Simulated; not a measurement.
# The cost of calculations on CHBO

CHBO (SMILES B#CO) has 4 atoms, and is taken here as neutral and with spin multiplicity 1. A run at the CCSD(T)/def2-TZVPP level (107 basis functions) needed 8.5 s, on 2 threads of an Intel Xeon Platinum 8488C (Sapphire Rapids). Every run below took under ten seconds.

Neighbour distances: C–O 1.28 Å, B–C 1.45 Å, O–H 0.97 Å. Single points, run with an electronic-structure code. Settings: def2-TZVPP (107 functions). Each run used 2 threads of an Intel Xeon Platinum 8488C (Sapphire Rapids).

| Method | Energy (hartree) | Correlation energy (hartree) | HOMO–LUMO gap (eV) | Wall time | Notes |
| --- | --- | --- | --- | --- | --- |
| PBE-D4 | −138.43643 | – | – | 0.65 s |  |
| r²SCAN-D4 | −138.51640 | – | – | 1.2 s |  |
| B3LYP-D4 | −138.60362 | – | – | 0.70 s |  |
| PBE0-D4 | −138.42773 | – | 2.52 | 0.70 s |  |
| ωB97M-V | −138.54876 | – | – | 3.8 s |  |
| CCSD(T) | −138.32169 | −0.51436 | – | 8.5 s | 3 frozen orbitals |

On like hardware and at like settings, ωB97M-V took about 3.0 times as long as r²SCAN-D4, and CCSD(T) about 6.8 times. No ratio to r²SCAN-D4 is drawn for B3LYP-D4 or PBE0-D4, because of a very short run. The T1 diagnostic reaches 0.078, so coupled cluster is less dependable here than usual.

The CCSD(T) run was launched with `dft run in.yaml --threads 2 --pin off --events-out ev --progress --plain --max-ram 4352MiB`.

Times are wall-clock times, each measured once on a shared host, where other jobs can slow it. The program was a development build of December 2026, and later builds may differ in speed. Unless noted, its times include a search for a lower state from other starts. Results belong to these settings; their convergence is not shown here.
